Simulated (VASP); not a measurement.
# Timings for AlIF2: PBE, B3LYP and more

The system is AlIF2 in a periodic box. A run at the B3LYP-D3(BJ) level (4 atoms, 1×1×1 k mesh) took 17 min in VASP, with 1 MPI rank on an Intel Xeon Platinum 8375C (Ice Lake).

Cell: 4 atoms, edges of 12.000 Å, angles of 90°. Single points with forces and stress, run with VASP 6.6.1. Settings: a 1×1×1 k mesh; no spin polarisation. Each run used 1 MPI rank on an Intel Xeon Platinum 8375C (Ice Lake).

| Method | Basis | Gap (eV) | Largest force (eV/Å) | Wall time | Notes |
| --- | --- | --- | --- | --- | --- |
| PBE | PAW (Al, F, I), 520 eV | 4.72 | 0.630 | 2.2 min |  |
| B3LYP-D3(BJ) | PAW (Al, F_h, I), 900 eV | 6.14 | 0.217 | 17 min | also fields on a grid |
| PBE0-D3(BJ) | PAW (Al, F, I), 520 eV | 6.68 | 0.134 | 5.5 min | PRECFOCK = Fast; also fields on a grid |

No ratio to PBE is drawn for B3LYP-D3(BJ) or PBE0-D3(BJ), since the runs differ in settings. The gap is 1.96 eV wider with PBE0-D3(BJ) than with PBE. The times of B3LYP-D3(BJ) and PBE0-D3(BJ) include a first step with PBE, which took 4.7 min and 1.9 min.

Each step of the B3LYP-D3(BJ) run was launched with `mpirun -np 1 vasp_gam > vasp.out`.

Each time is the wall time of a single run on a host shared with other jobs, which makes it rough. Gaps lie between the cell's highest filled and lowest empty level on the k mesh. Results belong to these settings; their convergence is not shown here.
